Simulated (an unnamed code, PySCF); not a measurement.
# C6H6BrF: results and run times by method

C6H6BrF (SMILES FC1=CC=CC(Br)C1) has 14 atoms, and is taken here as neutral and with spin multiplicity 1. A run at the CCSD(T)/def2-SVP level (160 basis functions) finished in 3.4 min in the unnamed code, on 2 threads of an Intel Xeon at 2.5 GHz (Skylake/Cascade Lake).

Neighbour distances: C–Br 2.01 Å, C–F 1.33 Å, C–C 1.34 to 1.52 Å, C–H 1.09 to 1.11 Å. Single points, computed with the unnamed code. Hardware for each run: 2 threads of an Intel Xeon at 2.5 GHz (Skylake/Cascade Lake).
- MP2 (def2-TZVPP, 349 functions; 16 frozen orbitals): 62 s; energy −2904.13382 hartree, correlation energy −1.48513 hartree
- CCSD(T) (def2-SVP, 160 functions; 16 frozen orbitals): 3.4 min; energy −2903.25342 hartree, correlation energy −1.29851 hartree

No cost ratio is given, since the runs differ in settings.

Another geometry was used too. Neighbour distances: C–Br 2.03 Å, C–F 1.35 Å, C–C 1.33 to 1.52 Å, C–H 1.08 to 1.10 Å. TDDFT calculation with polarisability and fields on a grid, computed with PySCF 2.14.0 (with in-house routines). Settings: def2-SVPD (232 functions); density fitting; PBE0 (6 singlets and 2 triplets). Result: lowest singlet excitation 4.32 eV, HOMO–LUMO gap 5.03 eV.

Another geometry was used too. Neighbour distances: C–Br 2.03 Å, C–F 1.34 Å, C–C 1.33 to 1.52 Å, C–H 1.08 to 1.10 Å. Single point, run with the unnamed code. Settings: def2-SVP (160 functions); no search from other starts. r²SCAN-D4 took 8.4 s on 2 threads of an Intel Xeon at 2.5 GHz (Skylake/Cascade Lake). Result: energy −2905.47570 hartree, HOMO–LUMO gap 3.49 eV.

The CCSD(T)/def2-SVP run was launched with `dft run input.yaml --threads 2 --pin off --max-ram 5220MiB --events-out events.jsonl --progress --plain --runs-dir runs`.

Times are wall-clock times, each measured once on a host shared with other jobs, which makes it rough. The times of the unnamed code are those of a development build of December 2026. Unless noted, its times include a search for a lower state from other starts. Results belong to these settings; their convergence is not shown here.
